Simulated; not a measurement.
# C4HClF3NO at 3 levels of theory: results, times and hardware

C4HClF3NO (SMILES FC(F)(F)c1ncc(Cl)o1) has 11 atoms, and is taken here as neutral and with spin multiplicity 1. A run at the CCSD(T)/def2-SVP level (149 basis functions) needed 2.8 min, on 2 threads of an Intel Xeon at 2.5 GHz (Skylake/Cascade Lake).

Neighbour distances include: C–Cl 1.69 Å, C–F 1.32 to 1.33 Å, C–O 1.35 Å, C–N 1.29 to 1.37 Å. Single points, computed with an electronic-structure code. Each run used 2 threads of an Intel Xeon at 2.5 GHz (Skylake/Cascade Lake).
- MP2 (def2-TZVPP, 335 functions; 14 frozen orbitals): 52 s; energy −1041.37526 hartree, correlation energy −1.96767 hartree
- CCSD(T) (def2-SVP, 149 functions; 14 frozen orbitals): 2.8 min; energy −1040.15474 hartree, correlation energy −1.60770 hartree

No cost ratio is given, since the runs differ in settings.

Another geometry was used too. Neighbour distances include: C–Cl 1.69 Å, C–F 1.33 to 1.34 Å, C–O 1.35 Å, C–N 1.29 to 1.36 Å. Single point, run with an electronic-structure code. Settings: def2-SVP (149 functions); no search from other starts. r²SCAN-D4 took 6.3 s on 2 threads of an Intel Xeon at 2.5 GHz (Skylake/Cascade Lake). Result: energy −1041.82719 hartree, HOMO–LUMO gap 4.75 eV.

The CCSD(T)/def2-SVP run was launched with `dft run input.yaml --threads 2 --pin off --max-ram 5220MiB --events-out events.jsonl --progress --plain --runs-dir runs`.

Times are wall-clock times, each measured once on a shared host, where other jobs can slow it. The program was a development build of December 2026, and later builds may differ in speed. Unless noted, its times include a search for a lower state from other starts. The results hold for the settings shown, and need not be converged.
